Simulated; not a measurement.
# How long does PBE0 take for Al4N4H14?

Al4N4H14 has 22 atoms, and is taken here as neutral and with spin multiplicity 3, which need not be its ground state. A run at the PBE0-D4/def2-TZVP level (356 basis functions) needed 78 s, on 4 threads of an Arm Neoverse V1. Every run below took under five minutes.

Neighbour distances: Al–N 1.92 to 2.00 Å, Al–H 1.59 to 1.61 Å, N–H 1.02 to 1.03 Å. Single points, computed with an electronic-structure code. Settings: def2-TZVP (356 functions); unrestricted; no search from other starts. Each run used 4 threads of an Arm Neoverse V1.
- PBE-D4 (started from an earlier run): 52 s; energy −1196.56635 hartree
- PBE0-D4: 78 s; energy −1196.66153 hartree

No cost ratio is given, since the runs differ in settings.

The PBE0-D4 run was launched with `dft run in.yaml --threads 4 --pin off --events-out ev --progress --plain --max-ram 4787MiB`.

Times are wall-clock times, each measured once on a shared host, where other jobs can slow it. The times of the program are those of a development build of December 2026. The results hold for the settings shown, and need not be converged.
